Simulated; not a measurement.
# LiNbS2 at 2 levels of theory: results, times and hardware

The system is a crystal of composition LiNbS2. A relaxation of cell and atoms at the r²SCAN level (8 atoms, 9×9×2 k mesh) took 49 s, on 1 thread of an Arm Neoverse V2.

Starting cell: 8 atoms, space group P6_3/mmc, edges of 3.380, 3.380 and 12.883 Å, angles of 90°, 90° and 120°, 15.93 Å³ per atom. Relaxations of cell and atoms, computed with an electronic-structure code. Settings: no spin polarisation.
- PBE (plane waves to 420 eV with PAW; 12×12×2 mesh): 29 s on 1 thread of an AMD EPYC 7R43 (Zen 3); relaxed volume 15.93 Å³/atom, gap 0.70 eV
- r²SCAN (plane waves to 500 eV with PAW; 9×9×2 mesh): 49 s on 1 thread of an Arm Neoverse V2; relaxed volume 15.86 Å³/atom, gap 0.91 eV

No ratio is drawn from the two times, since the runs differ in hardware and settings.

The r²SCAN run was launched with `dft run input.yaml --threads 1 --pin off --max-ram 2560MiB --backend cpu --events-out ev --progress --plain --runs-dir out`.

Times are wall-clock times, each measured once on a host shared with other jobs, which makes it rough. The times of the program are those of a development build of December 2026. Gaps are read on the k mesh, which can miss the band edges. The results hold for the settings shown, and need not be converged.
